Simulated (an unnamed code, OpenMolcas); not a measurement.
# C10H7Cl at 12 levels of theory: results, times and hardware

C10H7Cl (SMILES Clc1cccc2ccccc12) has 18 atoms, and is taken here as neutral and with spin multiplicity 1. A run at the CCSD(T)/def2-TZVPP level (450 basis functions) took 31 s in the unnamed code, on one NVIDIA H100 GPU and 4 threads of an AMD EPYC 7R13 (Zen 3).

Neighbour distances: C–Cl 1.73 Å, C–C 1.37 to 1.42 Å, C–H 1.08 Å. Single points, run with the unnamed code. Each run used one NVIDIA H100 GPU and 4 threads of an AMD EPYC 7R13 (Zen 3).

| Method | Basis | Energy (hartree) | Correlation energy (hartree) | HOMO–LUMO gap (eV) | Dipole (D) | Wall time | Notes |
| --- | --- | --- | --- | --- | --- | --- | --- |
| BLYP-D4 | def2-TZVPP (450 functions) | −845.52840 | – | 3.29 | – | 35 s |  |
| revPBE-D4 | def2-TZVPP (450 functions) | −845.52612 | – | 3.31 | – | 42 s |  |
| B97M-V | def2-TZVPP (450 functions) | −845.55735 | – | 3.61 | – | 18 s |  |
| r²SCAN-D4 | def2-TZVPP (450 functions) | −845.39849 | – | 3.55 | 1.57 | 20 s | also forces |
| HSE06-D4 | def2-TZVPP (450 functions) | −845.02049 | – | 4.23 | – | 11 s |  |
| LC-ωPBE | def2-TZVPP (450 functions) | −845.21603 | – | 9.22 | – | 8.0 s |  |
| PBE0-D4 | def2-TZVPP (450 functions) | −845.05091 | – | 4.98 | – | 22 s |  |
| B2PLYP | def2-TZVPP (450 functions) | −845.17429 | – | – | – | 6.5 s | 15 frozen orbitals |
| MP2 | def2-QZVPP (850 functions) | −844.30922 | −1.86809 | – | – | 7.5 s | 15 frozen orbitals |
| RPA@PBE | def2-TZVPP (450 functions) | −845.06076 | −2.74413 | – | – | 9.5 s | 15 frozen orbitals |
| CCSD(T) | def2-TZVPP (450 functions) | −844.29478 | −1.88158 | – | – | 31 s | 15 frozen orbitals |

No ratio to BLYP-D4/def2-TZVPP is drawn for the higher levels, because of different settings or a GPU on a shared host.

Neighbour distances: C–Cl 1.73 Å, C–C 1.37 to 1.42 Å, C–H 1.08 Å. Single points, computed with OpenMolcas 26.06.

| Method | Basis | Energy (hartree) | Correlation energy (hartree) | HOMO–LUMO gap (eV) | Dipole (D) | Hardware | Notes |
| --- | --- | --- | --- | --- | --- | --- | --- |
| PBE0 | 6-31G (117 functions) | −844.75966 | – | 5.15 | 1.94 | 1 thread, Arm Neoverse V1 |  |
| MP2 | ANO-RCC-VDZ (117 functions) | −844.67243 | −0.91705 | – | – | 1 thread, Arm Neoverse N1 | 15 frozen orbitals; DKH8; also forces |

The CCSD(T)/def2-TZVPP run was launched with `dft run in.yaml --threads 4 --pin off --events-out ev --progress --plain --max-ram 66560MiB --backend cuda --devices 0, --max-vram 37GiB`.

Each time is the wall time of a single run on a shared host, where other jobs can slow it. Other jobs may have used the GPU too. The times of the unnamed code are those of a development build of December 2026. Unless noted, its times include a search for a lower state from other starts. Results belong to these settings; their convergence is not shown here.
